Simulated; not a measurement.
# Timings for Au2O: PBE, CCSD(T) and more

Au2O has 3 atoms, and is taken here with a charge of +1 and with spin multiplicity 2. A run at the CCSD(T)/def2-TZVP level (111 basis functions) took 11 s, on 4 threads of an Intel Xeon 6975P-C (Granite Rapids), building on an earlier run. Every run below took under a minute.

Neighbour distances: Au–Au 3.35 Å, Au–O 1.94 Å. Single points, run with an electronic-structure code. Settings: def2-TZVP (111 functions); unrestricted; no search from other starts; core potential; started from an earlier run. Each one ran with 4 threads of an Intel Xeon 6975P-C (Granite Rapids).

| Method | Energy (hartree) | Correlation energy (hartree) | Wall time | Notes |
| --- | --- | --- | --- | --- |
| PBE-D4 | −346.35929 | – | 0.85 s |  |
| r²SCAN-D4 | −346.42431 | – | 1.8 s | also forces |
| HF | −344.16262 | – | 1.2 s |  |
| B3LYP-D4 | −346.44133 | – | 1.2 s |  |
| BHLYP-D4 | −346.03727 | – | 2.4 s |  |
| r²SCAN0-D4 | −346.28268 | – | 2.4 s |  |
| RPA@PBE | −345.45773 | −1.42113 | 1.8 s | 1 frozen orbital |
| CCSD(T) | −345.13873 | −0.97611 | 11 s | 1 frozen orbital |

No ratio to PBE-D4 is drawn for the higher levels, because of different settings or a start from an earlier run.

The CCSD(T) run was launched with `dft run in.yaml --threads 4 --pin off --events-out ev --progress --plain --max-ram 3916MiB`.

Times are wall-clock times, each measured once on a host shared with other jobs, which makes it rough. The program was a development build of December 2026, and later builds may differ in speed. Results belong to these settings; their convergence is not shown here.
